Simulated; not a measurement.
# The cost of calculations on FeGa31N32

The system is a supercell of composition FeGa31N32 with a charge of +1 per cell. A run at the HSE06 level (64 atoms, 1×1×1 shifted k mesh) finished in 16 s, on one NVIDIA GB200 GPU and 8 threads of an Arm Neoverse V2. Every run below took under a minute.

Cell: 64 atoms, edges of 8.996 Å, angles of 90°, 11.38 Å³ per atom. Single point with forces, populations and analysis of states, computed with an electronic-structure code. Settings: plane waves to 420 eV with PAW; a 1×1×1 shifted k mesh; no spin polarisation; symmetry off. HSE06 took 16 s on one NVIDIA GB200 GPU and 8 threads of an Arm Neoverse V2. Result: gap 3.13 eV, largest force 0.092 eV/Å.

Starting cell: 64 atoms, edges of 8.996 Å, angles of 90°, 11.38 Å³ per atom. Its atoms' positions may differ from those above. Relaxation of the atoms, run with an electronic-structure code. Further output: populations. Settings: plane waves to 420 eV with PAW; a 1×1×1 shifted k mesh; spin-polarised; symmetry off. PBEsol took 13 s on one NVIDIA GB300 GPU and 8 threads of an Arm Neoverse V2. Result: gap 0.10 eV, net moment 4.00 μB.

The HSE06 run was launched with `dft run in.yaml --threads 8 --pin off --max-ram 118750MiB --runs-dir r --events-out ev --progress --plain --backend cuda --devices 0, --max-vram 170GiB`.

Times are wall-clock times, each measured once on a host shared with other jobs, which makes it rough. Other jobs may have used the GPU too. The times of the program are those of a development build of December 2026. With spin, its times can include a search for a lower state. Gaps lie between the cell's highest filled and lowest empty level on the k mesh. The 1×1×1 mesh is coarse, and a denser one would cost more. The results hold for the settings shown, and need not be converged.
